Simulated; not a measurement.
How long does r²SCAN take for Sn5O6?

The system is a periodic cell of composition Sn5O6. A run at the r²SCAN level (22 atoms, 3×6×5 k mesh) finished in 82 s, on 1 thread of an AMD EPYC 9R45 (Zen 5). Every run below took under five minutes.

Cell: 22 atoms, space group P2_1/c, edges of 13.846, 4.894 and 5.799 Å, angles of 90°, 91.8° and 90°, 17.85 Å³ per atom. Single points with forces, stress, populations and field gradients, run with an electronic-structure code. Settings: a 3×6×5 k mesh; no spin polarisation. Hardware for each run: 1 thread of an AMD EPYC 9R45 (Zen 5).

Method  Basis        Gap (eV)  Pressure (GPa)  Largest force (eV/Å)  Wall time
PBE     PAW, 420 eV  1.76      3.7             0.430                 41 s
r²SCAN  PAW, 500 eV  2.04      −0.5            0.156                 82 s

No ratio is drawn from the two times, since the runs differ in settings.

The r²SCAN run was launched with:
    dft run input.yaml --threads 1 --pin off --max-ram 3072MiB --backend cpu --events-out ev --progress --plain --runs-dir out

Each time is the wall time of a single run on a host shared with other jobs, which makes it rough. The times of the program are those of a development build of December 2026. Gaps are read on the k mesh, which can miss the band edges. Results belong to these settings; their convergence is not shown here.
